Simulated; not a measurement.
# The cost of calculations on Li2HgSnTe4

The system is a crystal of composition Li2HgSnTe4. A run at the r²SCAN level (8 atoms, 6×6×6 k mesh) finished in 63 s, on 2 threads of an Arm Neoverse V2.

Cell: 8 atoms, space group I-42m, edges of 7.865 Å, angles of 131.9°, 131.9° and 70.3°, 32.98 Å³ per atom. Single points with forces, stress and bands on a path, run with an electronic-structure code. Settings: a 6×6×6 k mesh; no spin polarisation. Hardware for each run: 2 threads of an Arm Neoverse V2.
- PBE (plane waves to 420 eV with PAW): 33 s; gap 0.56 eV, pressure 0.9 GPa, largest force 0.200 eV/Å
- r²SCAN (plane waves to 500 eV with PAW): 63 s; gap 0.86 eV, pressure 0.0 GPa, largest force 0.005 eV/Å

No cost ratio is given, since the runs differ in settings.

Starting cell: 8 atoms, space group I-42m, edges of 7.750 Å, angles of 131.6°, 131.6° and 70.9°, 31.88 Å³ per atom. Relaxation of cell and atoms, computed with an electronic-structure code. Settings: plane waves to 500 eV with PAW; a 6×6×6 k mesh; no spin polarisation. r²SCAN+rVV10 took 2.2 min on 4 threads of an Arm Neoverse V2. Result: relaxed volume 32.26 Å³/atom, gap 0.86 eV.

The r²SCAN run was launched with `dft run input.yaml --threads 2 --pin off --max-ram 3686MiB --backend cpu --events-out ev --progress --plain --runs-dir out`.

Times are wall-clock times, each measured once on a host shared with other jobs, which makes it rough. The times of the program are those of a development build of December 2026. Gaps are read on the k mesh, which can miss the band edges. The results hold for the settings shown, and need not be converged.
